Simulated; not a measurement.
How long does CCSD(T) take for C2H7NSSi?

C2H7NSSi (SMILES SC[SiH]1CN1) has 12 atoms, and is taken here as neutral and with spin multiplicity 1. A run at the CCSD(T)/def2-TZVPP level (275 basis functions) took 3.4 min, on 4 threads of an Arm Neoverse V2. Every run below took under five minutes.

Neighbour distances include: C–S 1.82 Å, Si–N 1.72 Å, Si–C 1.83 to 1.86 Å, C–N 1.50 Å. Single points, run with an electronic-structure code. Each one ran with 4 threads of an Arm Neoverse V2.

Method     Basis                       Energy (hartree)  Correlation energy (hartree)  HOMO–LUMO gap (eV)  Dipole (D)  Wall time  Notes
PBE-D4     def2-TZVPP (275 functions)  −822.42373        –                             4.44                1.30        2.9 s      also forces
r²SCAN-D4  def2-TZVPP (275 functions)  −822.77970        –                             4.94                1.40        6.0 s      also forces
PBE0-D4    def2-TZVPP (275 functions)  −822.49770        –                             6.53                –           3.6 s
ωB97M-V    def2-TZVPP (275 functions)  −822.80305        –                             10.46               1.40        13 s       also forces
ωB97X-V    def2-TZVPP (275 functions)  −822.76474        –                             10.87               –           9.0 s
B2PLYP     def2-TZVPP (275 functions)  −822.54107        –                             –                   –           6.5 s      13 frozen orbitals
MP2        def2-QZVPP (521 functions)  −821.70377        −0.91235                      –                   –           28 s       13 frozen orbitals
CCSD(T)    def2-TZVPP (275 functions)  −821.70730        −0.94282                      –                   –           3.4 min    13 frozen orbitals

With matching settings and hardware, r²SCAN-D4/def2-TZVPP took about 2.1 times as long as PBE-D4/def2-TZVPP, and ωB97M-V/def2-TZVPP about 4.5 times. No ratio to PBE-D4/def2-TZVPP is drawn for the other higher levels, since the runs differ in settings.

The CCSD(T)/def2-TZVPP run was launched with:
    dft run in.yaml --threads 4 --pin off --events-out ev --progress --plain --max-ram 10444MiB

Times are wall-clock times, each measured once on a host shared with other jobs, which makes it rough. The program was a development build of December 2026, and later builds may differ in speed. Unless noted, its times include a search for a lower state from other starts. Results belong to these settings; their convergence is not shown here.
